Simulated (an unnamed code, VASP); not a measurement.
# How long does HSE06 take for LiSi32C32?

The system is a supercell of composition LiSi32C32 with a charge of +1 per cell. A run at the HSE06 level (65 atoms, 1×1×1 shifted k mesh) took 12 s in the unnamed code, on one NVIDIA GB300 GPU and 8 threads of an Arm Neoverse V2.

Cell: 65 atoms, edges of 8.714 Å, angles of 90°, 10.18 Å³ per atom. Single point with forces, populations and analysis of states, run with the unnamed code. Settings: plane waves to 420 eV with PAW; a 1×1×1 shifted k mesh; no spin polarisation; symmetry off. HSE06 took 12 s on one NVIDIA GB300 GPU and 8 threads of an Arm Neoverse V2. Result: largest force 0.031 eV/Å.

At one k point in this cell, the results of HSE06 may be off.

The cell is the same as above. Single point with forces and stress, computed with VASP 6.6.1. Settings: plane waves to 650 eV with PAW (C, Li_sv, Si); a 1×1×1 shifted k mesh; no spin polarisation; symmetry off. PBEsol result: largest force 0.073 eV/Å.

The HSE06 run was launched with `dft run in.yaml --threads 8 --pin off --max-ram 118750MiB --runs-dir r --events-out ev --progress --plain --backend cuda --devices 0,`.

Each time is the wall time of a single run on a shared host, where other jobs can slow it. Other jobs may have used the GPU too. The times of the unnamed code are those of a development build of December 2026. The 1×1×1 mesh is coarse, and a denser one would cost more. Results belong to these settings; their convergence is not shown here.
